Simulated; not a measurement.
# CdZnS2: results and run times by method

The system is a crystal of composition CdZnS2. A run at the r²SCAN level (8 atoms, 6×6×6 k mesh) took 38 s, on 2 threads of an Arm Neoverse V1. Every run below took under a minute.

Cell: 8 atoms, space group I-42d, edges of 6.851 Å, angles of 131.2°, 131.2° and 71.5°, 22.26 Å³ per atom. Single points with forces, stress and bands on a path, run with an electronic-structure code. Settings: a 6×6×6 k mesh; no spin polarisation. Hardware for each run: 2 threads of an Arm Neoverse V1.

| Method | Basis | Gap (eV) | Pressure (GPa) | Largest force (eV/Å) | Wall time |
| --- | --- | --- | --- | --- | --- |
| PBE | PAW, 420 eV | 1.49 | 1.8 | 0.043 | 16 s |
| r²SCAN | PAW, 500 eV | 1.98 | 0.0 | 0.000 | 38 s |

No ratio is drawn from the two times, since the runs differ in settings.

The r²SCAN run was launched with `dft run input.yaml --threads 2 --pin off --max-ram 3686MiB --backend cpu --events-out ev --progress --plain --runs-dir out`.

Each time is the wall time of a single run on a shared host, where other jobs can slow it. The times of the program are those of a development build of December 2026. Gaps are read on the k mesh, which can miss the band edges. The results hold for the settings shown, and need not be converged.
